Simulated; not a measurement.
# What r²SCAN and CCSD(T) cost for C5H10N2

C5H10N2 (SMILES NC1=C(N)CCC1) has 17 atoms, and is taken here as neutral and with spin multiplicity 1. A run at the CCSD(T)/def2-SVP level (148 basis functions) took 22 s, on 2 threads of an Intel Xeon 6975P-C (Granite Rapids). Every run below took under a minute.

Neighbour distances: C–N 1.40 Å, C–C 1.36 to 1.54 Å, N–H 1.02 Å, C–H 1.10 to 1.11 Å. Single points, run with an electronic-structure code. Each run used 2 threads of an Intel Xeon 6975P-C (Granite Rapids).

| Method | Basis | Energy (hartree) | Correlation energy (hartree) | Wall time | Notes |
| --- | --- | --- | --- | --- | --- |
| MP2 | def2-TZVPP (357 functions) | −305.41142 | −1.25652 | 11 s | 7 frozen orbitals |
| CCSD(T) | def2-SVP (148 functions) | −304.94095 | −1.12632 | 22 s | 7 frozen orbitals |

No cost ratio is given, since the runs differ in settings.

Another geometry was used too. Neighbour distances: C–N 1.40 to 1.41 Å, C–C 1.34 to 1.54 Å, N–H 1.01 Å, C–H 1.09 to 1.10 Å. Single point, run with an electronic-structure code. Settings: def2-SVP (148 functions); no search from other starts. r²SCAN-D4 took 1.9 s on 2 threads of an Intel Xeon 6975P-C (Granite Rapids). Result: energy −305.63429 hartree, HOMO–LUMO gap 4.84 eV.

The CCSD(T)/def2-SVP run was launched with `dft run input.yaml --threads 2 --pin off --max-ram 5220MiB --events-out events.jsonl --progress --plain --runs-dir runs`.

Each time is the wall time of a single run on a shared host, where other jobs can slow it. The times of the program are those of a development build of December 2026. Unless noted, its times include a search for a lower state from other starts. Results belong to these settings; their convergence is not shown here.
